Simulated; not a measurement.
# The cost of calculations on C2H3FGeLi2

C2H3FGeLi2 has 9 atoms, and is taken here as neutral and with spin multiplicity 1. A run at the r²SCAN-D4/def2-SVP level (107 basis functions) took 2.9 s, on 2 threads of an Intel Xeon at 2.7 GHz. Every run below took under ten seconds.

Neighbour distances include: Ge–C 2.03 Å, Li–Ge 2.90 Å, C–C 1.21 Å, Li–F 1.64 Å. Single points, run with an electronic-structure code. Each one ran with 2 threads of an Intel Xeon at 2.7 GHz.
- r²SCAN-D4 (def2-SVP, 107 functions; no search from other starts): 2.9 s; energy −2269.35666 hartree
- HF (STO-3G, 46 functions): 0.54 s; energy −2240.94502 hartree

No ratio is drawn from the two times, since the runs differ in settings.

The r²SCAN-D4/def2-SVP run was launched with `dft run input.yaml --threads 2 --pin off --max-ram 4350MiB --events-out events.jsonl --progress --plain --runs-dir runs`.

Times are wall-clock times, each measured once on a shared host, where other jobs can slow it. The program was a development build of December 2026, and later builds may differ in speed. Unless noted, its times include a search for a lower state from other starts. The results hold for the settings shown, and need not be converged.
